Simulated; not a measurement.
# How long does r²SCAN take for B2N2H6Cl2?

B2N2H6Cl2 (SMILES [NH2+]=[BH-][NH2+][BH-](Cl)Cl) has 12 atoms, and is taken here as neutral and with spin multiplicity 1. A run at the r²SCAN-D4/def2-SVP level (122 basis functions) needed 1.6 s, on 2 threads of an Intel Xeon Platinum 8488C (Sapphire Rapids). Every run below took under ten seconds.

Neighbour distances: B–Cl 1.82 to 1.84 Å, B–N 1.37 to 1.64 Å, N–H 1.01 to 1.02 Å, B–H 1.16 to 1.18 Å. Single points, run with an electronic-structure code. Each run used 2 threads of an Intel Xeon Platinum 8488C (Sapphire Rapids).
- r²SCAN-D4 (def2-SVP, 122 functions; no search from other starts): 1.6 s; energy −1082.83409 hartree, HOMO–LUMO gap 5.53 eV
- HF (STO-3G, 44 functions): 0.22 s; energy −1069.08624 hartree

No cost ratio is given, since the runs differ in settings.

The r²SCAN-D4/def2-SVP run was launched with `dft run input.yaml --threads 2 --pin off --max-ram 5220MiB --events-out events.jsonl --progress --plain --runs-dir runs`.

Times are wall-clock times, each measured once on a shared host, where other jobs can slow it. The times of the program are those of a development build of December 2026. Unless noted, its times include a search for a lower state from other starts. The results hold for the settings shown, and need not be converged.
